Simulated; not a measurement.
# CaTiOs2Br2: results and run times by method

The system is a crystal of composition CaTiOs2Br2. A run at the r²SCAN level (6 atoms, 8×8×4 k mesh) took 1.7 min, on 1 thread of an Intel Xeon at 2.5 GHz (Skylake/Cascade Lake). Every run below took under five minutes.

Cell: 6 atoms, space group P4mm, edges of 3.627, 3.627 and 11.474 Å, angles of 90°, 25.16 Å³ per atom. Single points with forces and stress, run with an electronic-structure code. Settings: an 8×8×4 k mesh; no spin polarisation. Each run used 1 thread of an Intel Xeon at 2.5 GHz (Skylake/Cascade Lake).

| Method | Basis | Gap (eV) | Pressure (GPa) | Largest force (eV/Å) | Wall time | Notes |
| --- | --- | --- | --- | --- | --- | --- |
| PBE | PAW, 420 eV | none | 0.0 | 0.006 | 4.5 min | also bands on a path, DOS, Bader charges, populations and fields on a grid |
| r²SCAN | PAW, 500 eV | none | −1.7 | 0.233 | 1.7 min |  |

No ratio is drawn from the two times, since the runs differ in settings.

The r²SCAN run was launched with `dft run input.yaml --threads 1 --pin off --max-ram 2560MiB --backend cpu --events-out ev --progress --plain --runs-dir out`.

Each time is the wall time of a single run on a host shared with other jobs, which makes it rough. The times of the program are those of a development build of December 2026. Results belong to these settings; their convergence is not shown here.
